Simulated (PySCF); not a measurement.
# How long does TPSS take for CLaO?

CLaO has 3 atoms, and is taken here with a charge of +2 and with spin multiplicity 1. A run at the TPSS level (59 basis functions) needed 2.0 s in PySCF, on 2 threads of an Arm Neoverse V1, building on an earlier run.

Neighbour distances: La–C 2.99 Å, C–O 1.12 Å. Single points with forces, computed with PySCF 2.14.0. Settings: La lcecp-0-SVP with ECP47, C def2-SVP, O def2-SVP (59 functions); density fitting; one f electron in the core, outside the multiplicity; started from an earlier run. Each one ran with 2 threads of an Arm Neoverse V1.

| Method | Energy (hartree) | HOMO–LUMO gap (eV) | Wall time |
| --- | --- | --- | --- |
| PBE | −138.61176 | 6.69 | 1.5 s |
| TPSS | −138.75638 | 7.10 | 2.0 s |

No cost ratio is given, because of a start from an earlier run.

The TPSS run was launched with `OMP_NUM_THREADS=2 python run.py`.

Times are wall-clock times, each measured once on a shared host, where other jobs can slow it. Results belong to these settings; their convergence is not shown here.
